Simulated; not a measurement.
# Timings for C7H17AlO: PBE, PBE0 and more

C7H17AlO has 26 atoms, and is taken here as neutral and with spin multiplicity 3, which need not be its ground state. A run at the PBE0-D4/def2-TZVP level (387 basis functions) needed 9.5 s, on one NVIDIA H100 GPU and 2 threads of an AMD EPYC 7R13 (Zen 3). Every run below took under ten seconds.

Neighbour distances include: Al–O 1.72 Å, Al–C 1.97 to 1.98 Å, C–O 1.41 Å, C–C 1.53 to 1.54 Å. Single points, computed with an electronic-structure code. Settings: def2-TZVP (387 functions); unrestricted; no search from other starts. Each run used one NVIDIA H100 GPU and 2 threads of an AMD EPYC 7R13 (Zen 3).

| Method | Energy (hartree) | Wall time | Notes |
| --- | --- | --- | --- |
| PBE-D4 | −594.06301 | 4.4 s | started from an earlier run |
| r²SCAN-D4 | −594.41957 | 6.0 s | started from an earlier run |
| PBE0-D4 | −594.11799 | 9.5 s |  |

No ratio to PBE-D4 is drawn for r²SCAN-D4 or PBE0-D4, because of different settings or a start from an earlier run.

The PBE0-D4 run was launched with `dft run in.yaml --threads 2 --pin off --events-out ev --progress --plain --max-ram 22528MiB --backend cuda --devices 0, --max-vram 18GiB`.

Times are wall-clock times, each measured once on a shared host, where other jobs can slow it. Other jobs may have used the GPU too. The program was a development build of December 2026, and later builds may differ in speed. Results belong to these settings; their convergence is not shown here.
